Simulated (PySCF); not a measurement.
# C8H8N at 2 levels of theory: results, times and hardware

C8H8N (SMILES C[c+]1cc1-n1cccc1) has 17 atoms, and is taken here with a charge of +1 and with spin multiplicity 1. A TDDFT calculation at the PBE0/def2-SVPD level (244 basis functions) finished in 46 s in PySCF, on 1 thread of an Arm Neoverse V1. Every run below took under a minute.

Neighbour distances: C–N 1.30 to 1.41 Å, C–C 1.35 to 1.44 Å, C–H 1.07 to 1.09 Å. TDDFT calculations with polarisability, computed with PySCF 2.14.0 (with in-house routines). Settings: density fitting. Each one ran with 1 thread of an Arm Neoverse V1.
- BHandHLYP (cc-pVDZ, 166 functions; 6 singlets): 25 s; lowest singlet excitation 4.58 eV, HOMO–LUMO gap 7.02 eV
- PBE0 (def2-SVPD, 244 functions; 6 singlets and 2 triplets): 46 s; lowest singlet excitation 3.95 eV, HOMO–LUMO gap 4.94 eV

No ratio is drawn from the two times, since the runs differ in settings.

Times are wall-clock times, each measured once on a shared host, where other jobs can slow it. Results belong to these settings; their convergence is not shown here.
